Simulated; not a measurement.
How long does r²SCAN take for CH2NaPSn?

CH2NaPSn has 6 atoms, and is taken here as neutral and with spin multiplicity 1. A run at the r²SCAN-D4/def2-SVP level (83 basis functions) took 1.8 s, on 2 threads of an Arm Neoverse V2. Every run below took under ten seconds.

Neighbour distances include: Sn–P 2.34 Å, Sn–C 2.24 Å, Na–P 2.51 Å, C–P 1.86 Å. Single points, computed with an electronic-structure code. Each one ran with 2 threads of an Arm Neoverse V2.

Method     Basis                    Energy (hartree)  Wall time  Notes
r²SCAN-D4  def2-SVP (83 functions)  −757.04982        1.8 s      no search from other starts; core potential
HF         STO-3G (52 functions)    −6498.54569       0.38 s

No ratio is drawn from the two times, since the runs differ in settings.

The r²SCAN-D4/def2-SVP run was launched with:
    dft run input.yaml --threads 2 --pin off --max-ram 4350MiB --events-out events.jsonl --progress --plain --runs-dir runs

Each time is the wall time of a single run on a shared host, where other jobs can slow it. The program was a development build of December 2026, and later builds may differ in speed. Unless noted, its times include a search for a lower state from other starts. Results belong to these settings; their convergence is not shown here.
